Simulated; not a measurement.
The cost of calculations on In32As30

The system is a supercell of composition In32As30 with a charge of +2 per cell. A run at the HSE06 level (62 atoms, 1×1×1 shifted k mesh) finished in 76 s, on one NVIDIA GB300 GPU and 8 threads of an Arm Neoverse V2.

Cell: 62 atoms, edges of 12.175 Å, angles of 90°, 29.11 Å³ per atom. Single point with forces, populations and analysis of states, computed with an electronic-structure code. Settings: plane waves to 420 eV with PAW; a 1×1×1 shifted k mesh; no spin polarisation; symmetry off. HSE06 took 76 s on one NVIDIA GB300 GPU and 8 threads of an Arm Neoverse V2. Result: largest force 0.115 eV/Å.

At one k point in this cell, the results of HSE06 may be off.

Starting cell: 62 atoms, edges of 12.175 Å, angles of 90°, 29.11 Å³ per atom. Its atoms' positions may differ from those above. Relaxation of the atoms, run with an electronic-structure code. Further output: populations. Settings: plane waves to 420 eV with PAW; a 1×1×1 shifted k mesh; no spin polarisation; symmetry off. PBEsol took 18 s on one NVIDIA GB300 GPU and 8 threads of an Arm Neoverse V2. Result: gap 1.02 eV.

The HSE06 run was launched with:
    dft run in.yaml --threads 8 --pin off --max-ram 118750MiB --runs-dir r --events-out ev --progress --plain --backend cuda --devices 0,

Times are wall-clock times, each measured once on a shared host, where other jobs can slow it. Other jobs may have used the GPU too. The times of the program are those of a development build of December 2026. Gaps lie between the cell's highest filled and lowest empty level on the k mesh. Results belong to these settings; their convergence is not shown here.
